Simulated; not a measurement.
# GeSb2: results and run times by method

GeSb2 has 3 atoms, and is taken here as neutral and with spin multiplicity 5, which need not be its ground state. A run at the RPA@PBE/def2-TZVP level (148 basis functions) needed 7.5 s, on 2 threads of an Arm Neoverse V2, building on an earlier run. Every run below took under a minute.

Neighbour distances: Sb–Sb 3.09 Å, Ge–Sb 2.72 Å. Single points, computed with an electronic-structure code. Settings: def2-TZVP (148 functions); unrestricted; no search from other starts; core potential; started from an earlier run. Each run used 2 threads of an Arm Neoverse V2.

| Method | Energy (hartree) | Correlation energy (hartree) | Wall time | Notes |
| --- | --- | --- | --- | --- |
| LDA | −2553.57644 | – | 3.7 s |  |
| PBE-D4 | −2557.15407 | – | 7.5 s |  |
| r²SCAN-D4 | −2557.64662 | – | 9.5 s |  |
| HF | −2553.88275 | – | 4.7 s |  |
| HSE06-D4 | −2557.22136 | – | 6.5 s |  |
| PBE0-D4 | −2557.22265 | – | 8.5 s |  |
| r²SCANh-D4 | −2557.61446 | – | 12 s |  |
| B2PLYP | −2556.67460 | – | 11 s | 17 frozen orbitals |
| MP2 | −2554.71769 | −0.83493 | 6.0 s | 17 frozen orbitals |
| RPA@PBE | −2555.00824 | −1.18045 | 7.5 s | 17 frozen orbitals |

No ratio to PBE-D4 is drawn for the higher levels, because of a start from an earlier run. ⟨S²⟩ of the unrestricted determinant reaches 6.20, against 6.00 for a pure spin state.

The RPA@PBE run was launched with `dft run in.yaml --threads 2 --pin off --events-out ev --progress --plain --max-ram 4352MiB`.

Times are wall-clock times, each measured once on a host shared with other jobs, which makes it rough. The times of the program are those of a development build of December 2026. The results hold for the settings shown, and need not be converged.
